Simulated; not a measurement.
# What wPBEh and PBE0 cost for CH5BCl2S

CH5BCl2S has 10 atoms, and is taken here with a charge of +1 and with spin multiplicity 2. A run at the PBE0/aug-cc-pVDZ level (172 basis functions) took 19 s, on 4 threads of an Arm Neoverse V1.

Neighbour distances include: B–Cl 1.82 Å, B–S 2.15 Å, B–C 1.58 Å, S–H 1.34 to 1.35 Å. Single points, computed with an electronic-structure code. Settings: unrestricted. Hardware for each run: 4 threads of an Arm Neoverse V1.

| Method | Basis | Energy (hartree) | Wall time | Notes |
| --- | --- | --- | --- | --- |
| wPBEh | aug-pcseg-2 (357 functions) | −1383.89992 | 73 s |  |
| LC-ωPBE | x2c-TZVPPall (258 functions) | −1387.88034 | 27 s |  |
| PBE0 | aug-cc-pVDZ (172 functions) | −1387.24020 | 19 s | scalar-relativistic; also forces |

No ratio to wPBEh/aug-pcseg-2 is drawn for LC-ωPBE/x2c-TZVPPall or PBE0/aug-cc-pVDZ, since the runs differ in settings.

The PBE0/aug-cc-pVDZ run was launched with `dft run in.yaml --threads 4 --pin off --events-out ev --progress --plain --max-ram 10444MiB`.

Times are wall-clock times, each measured once on a host shared with other jobs, which makes it rough. The program was a development build of December 2026, and later builds may differ in speed. Unless noted, its times include a search for a lower state from other starts. Results belong to these settings; their convergence is not shown here.
